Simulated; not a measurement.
# What HF and r²SCAN cost for CH3Si

CH3Si has 5 atoms, and is taken here as neutral and with spin multiplicity 2. A run at the r²SCAN-D4/def2-SVP level (47 basis functions) needed 3.3 s, on 1 thread of an Intel Xeon at 2.5 GHz (Skylake/Cascade Lake). Every run below took under ten seconds.

Neighbour distances: Si–C 1.71 Å, Si–H 1.46 Å. No bond of normal length joins CHSi, H and H, which come within 0.88 Å. Single points, run with an electronic-structure code. Settings: unrestricted. Each one ran with 1 thread of an Intel Xeon at 2.5 GHz (Skylake/Cascade Lake).

| Method | Basis | Energy (hartree) | Wall time | Notes |
| --- | --- | --- | --- | --- |
| r²SCAN-D4 | def2-SVP (47 functions) | −328.93502 | 3.3 s | no search from other starts |
| HF | STO-3G (17 functions) | −324.38545 | 0.75 s |  |

No cost ratio is given, since the runs differ in settings. ⟨S²⟩ of the unrestricted determinant reaches 2.25, against 0.75 for a pure spin state.

The r²SCAN-D4/def2-SVP run was launched with `dft run input.yaml --threads 1 --pin off --max-ram 2610MiB --events-out events.jsonl --progress --plain --runs-dir runs`.

Times are wall-clock times, each measured once on a host shared with other jobs, which makes it rough. The program was a development build of December 2026, and later builds may differ in speed. Unless noted, its times include a search for a lower state from other starts. Results belong to these settings; their convergence is not shown here.
